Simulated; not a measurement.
# What HF and r²SCAN cost for CH2AlBrSi

CH2AlBrSi (SMILES [Br][Al]1[CH]=[SiH]1) has 6 atoms, and is taken here as neutral and with spin multiplicity 3, which need not be its ground state. A run at the r²SCAN-D4/def2-SVP level (92 basis functions) finished in 4.8 s, on 2 threads of an Arm Neoverse V1. Every run below took under ten seconds.

Neighbour distances include: Al–Br 2.32 Å, Al–Si 2.56 Å, Si–C 1.83 Å, Al–C 2.00 Å. Single points, run with an electronic-structure code. Settings: unrestricted. Each one ran with 2 threads of an Arm Neoverse V1.

| Method | Basis | Energy (hartree) | Wall time | Notes |
| --- | --- | --- | --- | --- |
| r²SCAN-D4 | def2-SVP (92 functions) | −3144.70911 | 4.8 s | no search from other starts |
| HF | STO-3G (43 functions) | −3107.72158 | 1.1 s |  |

No cost ratio is given, since the runs differ in settings. ⟨S²⟩ of the unrestricted determinant reaches 2.33, against 2.00 for a pure spin state.

The r²SCAN-D4/def2-SVP run was launched with `dft run input.yaml --threads 2 --pin off --max-ram 4350MiB --events-out events.jsonl --progress --plain --runs-dir runs`.

Times are wall-clock times, each measured once on a shared host, where other jobs can slow it. The times of the program are those of a development build of December 2026. Unless noted, its times include a search for a lower state from other starts. The results hold for the settings shown, and need not be converged.
